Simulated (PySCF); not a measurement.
# C9H16: results and run times by method

C9H16 (SMILES CCC1CCC2(CC2)C1) has 25 atoms, and is taken here as neutral and with spin multiplicity 1. A run at the B3LYP/def2-SVP level (206 basis functions) took 20 s in PySCF, on 1 thread of an Arm Neoverse V1.

Neighbour distances: C–C 1.50 to 1.53 Å, C–H 1.08 to 1.10 Å. NMR calculation, computed with PySCF 2.14.0 (with in-house routines). Settings: pcSseg-1 (233 functions); density fitting; continuum solvent, benzene. WP04 took 49 s on 1 thread of an Arm Neoverse V1. Result: mean C shielding 143.0 ppm, mean H shielding 30.84 ppm, HOMO–LUMO gap 8.71 eV.

The geometry is the same as above. Single point, computed with PySCF 2.14.0 (with in-house routines). Settings: def2-SVP (206 functions); density fitting; continuum solvent, benzene. B3LYP took 20 s on 1 thread of an Arm Neoverse V1. Result: energy −352.31540 hartree, HOMO–LUMO gap 8.74 eV, dipole 0.29 D.

Each time is the wall time of a single run on a host shared with other jobs, which makes it rough. Results belong to these settings; their convergence is not shown here.
